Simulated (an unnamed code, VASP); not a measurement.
# How long does r²SCAN take for LuTlTe3?

The system is a crystal of composition LuTlTe3. A relaxation of cell and atoms at the r²SCAN+rVV10 level (5 atoms, 6×6×6 k mesh) took 3.0 min in the unnamed code, on 2 threads of an Intel Xeon Platinum 8488C (Sapphire Rapids).

Starting cell: 5 atoms, space group R3m, edges of 10.289 Å, angles of 24°, 31.68 Å³ per atom. Relaxation of cell and atoms, run with the unnamed code. Settings: plane waves to 500 eV with PAW; a 6×6×6 k mesh; no spin polarisation. r²SCAN+rVV10 took 3.0 min on 2 threads of an Intel Xeon Platinum 8488C (Sapphire Rapids). Result: relaxed volume 32.69 Å³/atom, no gap.

Another cell: 5 atoms, space group R3m, edges of 5.992 Å, angles of 82.6°, 42.05 Å³ per atom. Single point with forces and stress, run with VASP 6.6.1. Settings: plane waves to 600 eV with PAW (Lu, Te, Tl_d); a 4×4×4 k mesh; no spin polarisation; PBEsol. Result: no gap, pressure 0.0 GPa, largest force 0.044 eV/Å.

The r²SCAN+rVV10 run was launched with `dft run input.yaml --threads 2 --pin off --max-ram 2211MiB --backend cpu --events-out ev --progress --plain --runs-dir out`.

Each time is the wall time of a single run on a host shared with other jobs, which makes it rough. The unnamed code was a development build of December 2026, and later builds may differ in speed. Results belong to these settings; their convergence is not shown here.
